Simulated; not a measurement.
# The cost of calculations on BSiH3O2

BSiH3O2 has 7 atoms, and is taken here with a charge of +1 and with spin multiplicity 2. A run at the CCSD(T)/def2-TZVPP level (177 basis functions) finished in 4.0 min, on 2 threads of an Arm Neoverse V1.

Neighbour distances include: Si–O 1.68 Å, B–Si 2.08 Å, B–O 1.39 Å, Si–H 1.48 Å. Single points, computed with an electronic-structure code. Settings: unrestricted. Hardware for each run: 2 threads of an Arm Neoverse V1.

| Method | Basis | Energy (hartree) | Correlation energy (hartree) | Wall time | Notes |
| --- | --- | --- | --- | --- | --- |
| PBE-D4 | def2-TZVPP (177 functions) | −466.04253 | – | 30 s |  |
| r²SCAN-D4 | def2-TZVPP (177 functions) | −466.27256 | – | 1.9 min |  |
| B3LYP-D4 | def2-TZVPP (177 functions) | −466.41392 | – | 36 s |  |
| PBE0-D4 | def2-TZVPP (177 functions) | −466.06405 | – | 29 s |  |
| ωB97M-V | def2-TZVPP (177 functions) | −466.30441 | – | 81 s |  |
| B2PLYP | def2-TZVPP (177 functions) | −466.14133 | – | 39 s | 8 frozen orbitals |
| MP2 | def2-QZVPP (331 functions) | −465.60975 | −0.66547 | 3.8 min | 8 frozen orbitals |
| CCSD(T) | def2-TZVPP (177 functions) | −465.60818 | −0.68202 | 4.0 min | 8 frozen orbitals |

No ratio to PBE-D4/def2-TZVPP is drawn for the higher levels, because of different settings or searches for a lower state. The T1 diagnostic reaches 0.059, so coupled cluster is less dependable here than usual.

The CCSD(T)/def2-TZVPP run was launched with `dft run in.yaml --threads 2 --pin off --events-out ev --progress --plain --max-ram 4352MiB`.

Times are wall-clock times, each measured once on a shared host, where other jobs can slow it. The program was a development build of December 2026, and later builds may differ in speed. Unless noted, its times include a search for a lower state from other starts. The results hold for the settings shown, and need not be converged.
